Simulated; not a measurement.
SnSiH7S: results and run times by method

SnSiH7S (SMILES [SiH3][SH+][SnH3]) has 10 atoms, and is taken here with a charge of +1 and with spin multiplicity 3, which need not be its ground state. A run at the PBE0/def2-TZVPD level (208 basis functions) finished in 31 s, on 2 threads of an Arm Neoverse V1.

Neighbour distances include: Sn–S 2.61 Å, Si–S 2.25 Å, Sn–H 1.69 to 1.70 Å, S–H 1.36 Å. Single point, computed with an electronic-structure code. Settings: def2-TZVPD (208 functions); unrestricted; core potential. PBE0 took 31 s on 2 threads of an Arm Neoverse V1. Result: energy −905.47994 hartree.

Another geometry was used too. Neighbour distances include: Sn–S 2.54 Å, Si–S 2.30 Å, Sn–H 1.66 to 1.67 Å, S–H 1.33 Å. Single point, computed with an electronic-structure code. Settings: def2-SVP (97 functions); unrestricted; no search from other starts; core potential. r²SCAN-D4 took 4.2 s on 2 threads of an Arm Neoverse V1. Result: energy −905.51730 hartree.

The PBE0/def2-TZVPD run was launched with:
    dft run input.yaml --threads 2 --pin off --max-ram 4350MiB --events-out events.jsonl --progress --plain --runs-dir runs

Each time is the wall time of a single run on a shared host, where other jobs can slow it. The times of the program are those of a development build of December 2026. Unless noted, its times include a search for a lower state from other starts. The results hold for the settings shown, and need not be converged.
